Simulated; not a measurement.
The cost of calculations on Nb3Au

The system is a crystal of composition Nb3Au. A run at the r²SCAN level (4 atoms, 12×12×4 k mesh) finished in 1.7 min, on 1 thread of an Arm Neoverse N1.

Cell: 4 atoms, space group Cmmm, edges of 2.809, 2.809 and 9.352 Å, angles of 90°, 90° and 103.5°, 17.94 Å³ per atom. Single points with forces and stress, run with an electronic-structure code. Settings: no spin polarisation.

Method  Basis              k mesh   Gap (eV)  Pressure (GPa)  Largest force (eV/Å)  Wall time  Hardware                                        Notes
LDA     all-electron LAPW  10×10×3  none      −10.7           0.051                 35 s       2 threads, Intel Xeon 6975P-C (Granite Rapids)  also bands on a path
PBEsol  all-electron LAPW  10×10×3  none      −6.7            0.072                 36 s       2 threads, Intel Xeon 6975P-C (Granite Rapids)  also bands on a path
r²SCAN  PAW, 500 eV        12×12×4  none      −2.4            0.011                 1.7 min    1 thread, Arm Neoverse N1                       also Bader charges and fields on a grid

No ratio to LDA is drawn for r²SCAN, since the runs differ in hardware and settings.

The r²SCAN run was launched with:
    dft run input.yaml --threads 1 --pin off --max-ram 2560MiB --backend cpu --events-out ev --progress --plain --runs-dir out

Each time is the wall time of a single run on a shared host, where other jobs can slow it. The program was a development build of December 2026, and later builds may differ in speed. The results hold for the settings shown, and need not be converged.
